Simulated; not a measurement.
# How long does CCSD(T) take for InSnSiO?

InSnSiO (SMILES [O]1[Si-]=[Sn-][In+]1) has 4 atoms, and is taken here with a charge of −1 and with spin multiplicity 1. A run at the CCSD(T)/def2-SVPD level (111 basis functions) needed 32 s, on 2 threads of an Intel Xeon Platinum 8259CL (Cascade Lake).

Neighbour distances: In–Sn 2.93 Å, Sn–Si 2.55 Å, In–O 2.27 Å, Si–O 1.69 Å. Single points, run with an electronic-structure code. Settings: core potential. Hardware for each run: 2 threads of an Intel Xeon Platinum 8259CL (Cascade Lake).
- MP2 (def2-TZVPPD, 200 functions; 14 frozen orbitals): 13 s; energy −767.41275 hartree, correlation energy −0.95922 hartree
- CCSD(T) (def2-SVPD, 111 functions; 14 frozen orbitals): 32 s; energy −766.78997 hartree, correlation energy −0.53625 hartree

No cost ratio is given, since the runs differ in settings.

The CCSD(T)/def2-SVPD run was launched with `dft run input.yaml --threads 2 --pin off --max-ram 4350MiB --events-out events.jsonl --progress --plain --runs-dir runs`.

Each time is the wall time of a single run on a shared host, where other jobs can slow it. The times of the program are those of a development build of December 2026. Unless noted, its times include a search for a lower state from other starts. The results hold for the settings shown, and need not be converged.
